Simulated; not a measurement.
# What r²SCAN and CCSD(T) cost for C3H10O2Si

C3H10O2Si (SMILES CO[Si](C)(C)O) has 16 atoms, and is taken here as neutral and with spin multiplicity 1. A run at the CCSD(T)/def2-SVP level (138 basis functions) took 56 s, on 2 threads of an Arm Neoverse V1. Every run below took under five minutes.

Neighbour distances include: Si–O 1.67 Å, Si–C 1.86 Å, C–O 1.41 Å, O–H 0.96 Å. Single points, computed with an electronic-structure code. Each one ran with 2 threads of an Arm Neoverse V1.

| Method | Basis | Energy (hartree) | Correlation energy (hartree) | HOMO–LUMO gap (eV) | Dipole (D) | Wall time | Notes |
| --- | --- | --- | --- | --- | --- | --- | --- |
| PBE0 | def2-SVPD (210 functions) | −559.68428 | – | 8.19 | 0.27 | 12 s | also forces |
| MP2 | def2-TZVPP (337 functions) | −559.46493 | −1.13226 | – | – | 18 s | 10 frozen orbitals |
| CCSD(T) | def2-SVP (138 functions) | −558.88811 | −0.98911 | – | – | 56 s | 10 frozen orbitals |

No ratio to PBE0/def2-SVPD is drawn for MP2/def2-TZVPP or CCSD(T)/def2-SVP, since the runs differ in settings.

Neighbour distances at the start include: Si–O 1.68 Å, Si–C 1.87 Å, C–O 1.42 Å, O–H 1.01 Å. Geometry optimisation, computed with an electronic-structure code. Settings: STO-3G (44 functions). r²SCAN-D4 took 2.3 min on 1 thread of an Arm Neoverse V2. Result: energy −553.34121 hartree, dipole 1.78 D.

The CCSD(T)/def2-SVP run was launched with `dft run input.yaml --threads 2 --pin off --max-ram 5220MiB --events-out events.jsonl --progress --plain --runs-dir runs`.

Times are wall-clock times, each measured once on a host shared with other jobs, which makes it rough. The program was a development build of December 2026, and later builds may differ in speed. Unless noted, its times include a search for a lower state from other starts. The results hold for the settings shown, and need not be converged.
